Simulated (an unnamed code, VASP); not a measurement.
# What r²SCAN cost for PtAgP

The system is a crystal of composition PtAgP. A relaxation of cell and atoms at the r²SCAN+rVV10 level (6 atoms, 6×6×4 k mesh) finished in 76 s in the unnamed code, on 2 threads of an Arm Neoverse V2.

Starting cell: 6 atoms, space group P4/nmm, edges of 3.815, 3.815 and 6.921 Å, angles of 90°, 16.79 Å³ per atom. Relaxation of cell and atoms, computed with the unnamed code. Settings: plane waves to 500 eV with PAW; a 6×6×4 k mesh; no spin polarisation. r²SCAN+rVV10 took 76 s on 2 threads of an Arm Neoverse V2. Result: relaxed volume 17.28 Å³/atom, no gap.

The cell is the same as at the start above. Single point with forces, stress and fields on a grid, run with VASP 6.6.1. Settings: plane waves to 500 eV with PAW (Ag, P, Pt); a 6×6×4 k mesh; no spin polarisation; PBEsol with 1 MPI rank on an AMD EPYC (Zen 5). Result: no gap, pressure 0.0 GPa, largest force 0.016 eV/Å.

The r²SCAN+rVV10 run was launched with `dft run input.yaml --threads 2 --pin off --max-ram 2211MiB --backend cpu --events-out ev --progress --plain --runs-dir out`.

Times are wall-clock times, each measured once on a host shared with other jobs, which makes it rough. The times of the unnamed code are those of a development build of December 2026. Results belong to these settings; their convergence is not shown here.
